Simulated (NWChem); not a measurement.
# C2HF2O: results and run times by method

C2HF2O (SMILES O=[C]C(F)F) has 6 atoms, and is taken here as neutral and with spin multiplicity 2. A run at the B2PLYP/3-21G level (47 basis functions) finished in 17 s in NWChem, on 1 thread of an Intel Xeon Platinum 8488C (Sapphire Rapids).

Neighbour distances: C–F 1.34 to 1.36 Å, C–O 1.18 Å, C–C 1.51 Å, C–H 1.11 Å. Single points, computed with NWChem 7.3.0. Settings: unrestricted.
- HF (3-21G, 47 functions; also forces): 3.6 s on 1 thread of an Intel Xeon Platinum 8488C (Sapphire Rapids); energy −348.05884 hartree
- B3LYP (6-31G*, 77 functions; Cartesian functions; also forces): 43 s on 1 thread of an Intel Xeon Platinum 8488C (Sapphire Rapids); energy −351.62984 hartree, dipole 1.49 D
- PBE0 (def2-SVP, 75 functions; also forces): 45 s on 1 thread of an Intel Xeon at 2.6 GHz (Ice Lake); energy −351.01606 hartree, dipole 1.56 D
- B2PLYP (3-21G, 47 functions; 5 frozen orbitals): 17 s on 1 thread of an Intel Xeon Platinum 8488C (Sapphire Rapids); energy −349.33275 hartree
- MP2 (STO-3G, 26 functions; 5 frozen orbitals; also forces): 5.4 s on 1 thread of an Intel Xeon Platinum 8488C (Sapphire Rapids); energy −345.39966 hartree, correlation energy −0.17621 hartree

No ratio to HF/3-21G is drawn for the higher levels, since the runs differ in hardware or settings.

The B2PLYP/3-21G run was launched with `nwchem mol.nw > mol.out`.

Times are wall-clock times, each measured once on a host shared with other jobs, which makes it rough. The results hold for the settings shown, and need not be converged.
